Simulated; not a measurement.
# How long does r²SCAN take for ZrSi2P4?

The system is a slab of composition ZrSi2P4. A run at the r²SCAN level (7 atoms, 12×12×1 k mesh) needed 11 s, on 4 threads of an Intel Xeon Platinum 8488C (Sapphire Rapids). Every run below took under a minute.

Cell: 7 atoms, edges of 3.618, 3.618 and 42.832 Å, angles of 90°, 90° and 120°. Single points with forces, stress and bands on a path, computed with an electronic-structure code. Settings: a 12×12×1 k mesh; no spin polarisation. Each one ran with 4 threads of an Intel Xeon Platinum 8488C (Sapphire Rapids).

| Method | Basis | Gap (eV) | Largest force (eV/Å) | Wall time |
| --- | --- | --- | --- | --- |
| PBE | PAW, 420 eV | none | 0.210 | 6.4 s |
| r²SCAN | PAW, 500 eV | none | 0.003 | 11 s |

No cost ratio is given, since the runs differ in settings.

Another structure of this composition, at the start: 7 atoms, edges of 3.611, 3.611 and 41.093 Å, angles of 90°, 90° and 120°. Relaxation of the atoms and part of the cell, run with an electronic-structure code. Settings: plane waves to 500 eV with PAW; a 12×12×1 k mesh; no spin polarisation. r²SCAN took 36 s on 4 threads of an Intel Xeon Platinum 8488C (Sapphire Rapids). Result: no gap.

The r²SCAN (single point) run was launched with `dft run input.yaml --threads 4 --pin off --max-ram 5529MiB --backend cpu --events-out ev --progress --plain --runs-dir out`.

Times are wall-clock times, each measured once on a host shared with other jobs, which makes it rough. The program was a development build of December 2026, and later builds may differ in speed. Results belong to these settings; their convergence is not shown here.
